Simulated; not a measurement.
# NaPd2Sn at 2 levels of theory: results, times and hardware

The system is a crystal of composition NaPd2Sn. A relaxation of cell and atoms at the r²SCAN level (4 atoms, 12×12×12 k mesh) finished in 1.9 min, on 1 thread of an Intel Xeon Platinum 8488C (Sapphire Rapids). Every run below took under five minutes.

Starting cell: 4 atoms, space group Fm-3m, edges of 4.655 Å, angles of 60°, 17.83 Å³ per atom. Relaxations of cell and atoms, computed with an electronic-structure code. Settings: a 12×12×12 k mesh; no spin polarisation.
- PBE (plane waves to 420 eV with PAW): 43 s on 1 thread of an Arm Neoverse V1; relaxed volume 17.72 Å³/atom, no gap
- r²SCAN (plane waves to 500 eV with PAW): 1.9 min on 1 thread of an Intel Xeon Platinum 8488C (Sapphire Rapids); relaxed volume 17.13 Å³/atom, no gap

No cost ratio is given, since the runs differ in hardware and settings.

The r²SCAN run was launched with `dft run input.yaml --threads 1 --pin off --max-ram 2560MiB --backend cpu --events-out ev --progress --plain --runs-dir out`.

Each time is the wall time of a single run on a host shared with other jobs, which makes it rough. The times of the program are those of a development build of December 2026. The results hold for the settings shown, and need not be converged.
